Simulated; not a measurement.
# The cost of calculations on Ga4BiAs3

The system is a crystal of composition Ga4BiAs3. A run at the r²SCAN level (8 atoms, 6×6×6 k mesh) took 34 s, on 2 threads of an Arm Neoverse V2. Every run below took under a minute.

Cell: 8 atoms, space group I-42m, edges of 7.139 Å, angles of 131.7°, 131.7° and 70.6°, 24.80 Å³ per atom. Single points with forces and stress, computed with an electronic-structure code. Settings: a 6×6×6 k mesh; no spin polarisation. Each run used 2 threads of an Arm Neoverse V2.

| Method | Basis | Gap (eV) | Pressure (GPa) | Largest force (eV/Å) | Wall time | Notes |
| --- | --- | --- | --- | --- | --- | --- |
| PBE | PAW, 420 eV | none | 2.5 | 0.035 | 22 s | also bands on a path |
| r²SCAN | PAW, 500 eV | 0.13 | 0.0 | 0.000 | 34 s |  |

No ratio is drawn from the two times, since the runs differ in settings.

The r²SCAN run was launched with `dft run input.yaml --threads 2 --pin off --max-ram 3686MiB --backend cpu --events-out ev --progress --plain --runs-dir out`.

Each time is the wall time of a single run on a host shared with other jobs, which makes it rough. The times of the program are those of a development build of December 2026. Gaps are read on the k mesh, which can miss the band edges. The results hold for the settings shown, and need not be converged.
